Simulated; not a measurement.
# Timings for SiH2SOF2: PBE, CCSD(T) and more

SiH2SOF2 has 7 atoms, and is taken here as neutral and with spin multiplicity 1. A run at the CCSD(T)/def2-TZVPP level (205 basis functions) took 71 s, on 4 threads of an Arm Neoverse V2. Every run below took under five minutes.

Neighbour distances include: Si–S 2.09 Å, Si–F 1.58 to 1.59 Å, Si–O 1.62 Å, S–H 1.34 Å. The geometry need not be a minimum. Single points, computed with an electronic-structure code. Hardware for each run: 4 threads of an Arm Neoverse V2.

| Method | Basis | Energy (hartree) | Correlation energy (hartree) | HOMO–LUMO gap (eV) | Wall time | Notes |
| --- | --- | --- | --- | --- | --- | --- |
| BLYP-D4 | def2-TZVPP (205 functions) | −964.15917 | – | – | 1.6 s |  |
| PBE-D4 | def2-TZVPP (205 functions) | −963.59255 | – | – | 1.5 s |  |
| B97M-V | def2-TZVPP (205 functions) | −963.90974 | – | – | 6.0 s |  |
| r²SCAN-D4 | def2-TZVPP (205 functions) | −964.01393 | – | – | 3.1 s |  |
| HF | STO-3G (35 functions) | −949.94069 | – | – | 0.10 s |  |
| B3LYP-D4 | def2-TZVPP (205 functions) | −964.22419 | – | – | 1.9 s |  |
| PBE0-D4 | def2-TZVPP (205 functions) | −963.65258 | – | 8.38 | 2.1 s |  |
| ωB97M-V | def2-TZVPP (205 functions) | −964.07573 | – | – | 6.5 s |  |
| B2PLYP | def2-TZVPP (205 functions) | −963.78648 | – | – | 3.8 s | 13 frozen orbitals |
| MP2 | def2-QZVPP (371 functions) | −962.91514 | −1.11994 | – | 12 s | 13 frozen orbitals |
| RPA@PBE | def2-TZVPP (205 functions) | −963.27152 | −1.57629 | – | 3.4 s | 13 frozen orbitals |
| CCSD(T) | def2-TZVPP (205 functions) | −962.84325 | −1.08242 | – | 71 s | 13 frozen orbitals |

On like hardware and at like settings, B2PLYP/def2-TZVPP took about 2.5 times as long as PBE-D4/def2-TZVPP, RPA@PBE/def2-TZVPP about 2.3 times and CCSD(T)/def2-TZVPP about 47 times. No ratio to PBE-D4/def2-TZVPP is drawn for MP2/def2-QZVPP, since the runs differ in settings.

The CCSD(T)/def2-TZVPP run was launched with `dft run in.yaml --threads 4 --pin off --events-out ev --progress --plain --max-ram 9574MiB`.

Each time is the wall time of a single run on a host shared with other jobs, which makes it rough. The times of the program are those of a development build of December 2026. Unless noted, its times include a search for a lower state from other starts. The results hold for the settings shown, and need not be converged.
